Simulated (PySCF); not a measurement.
# Timings for C4H3BrP2: PW91, PBE0 and more

C4H3BrP2 (SMILES Brc1cpccp1) has 10 atoms, and is taken here as neutral and with spin multiplicity 1. An NMR calculation at the PBE0/pcSseg-1 level (172 basis functions) finished in 35 s in PySCF, on 1 thread of an Intel Xeon Platinum 8259CL (Cascade Lake).

Neighbour distances: C–Br 1.93 Å, C–P 1.74 to 1.75 Å, C–C 1.37 Å, C–H 1.09 Å. NMR calculations, run with PySCF 2.14.0 (with in-house routines). Settings: density fitting. Each run used 1 thread of an Intel Xeon Platinum 8259CL (Cascade Lake).
- PW91 (pcSseg-1, 172 functions): 38 s; mean C shielding 12.2 ppm, mean H shielding 22.21 ppm, HOMO–LUMO gap 2.90 eV
- BHandHLYP (def2-SVP, 139 functions): 18 s; mean C shielding 27.6 ppm, mean H shielding 22.52 ppm, HOMO–LUMO gap 6.05 eV
- PBE0 (pcSseg-1, 172 functions; also field gradients and a triplet excitation): 35 s; mean C shielding 14.5 ppm, mean H shielding 22.04 ppm, HOMO–LUMO gap 4.48 eV

No ratio to PW91/pcSseg-1 is drawn for BHandHLYP/def2-SVP or PBE0/pcSseg-1, since the runs differ in settings.

Each time is the wall time of a single run on a shared host, where other jobs can slow it. Results belong to these settings; their convergence is not shown here.
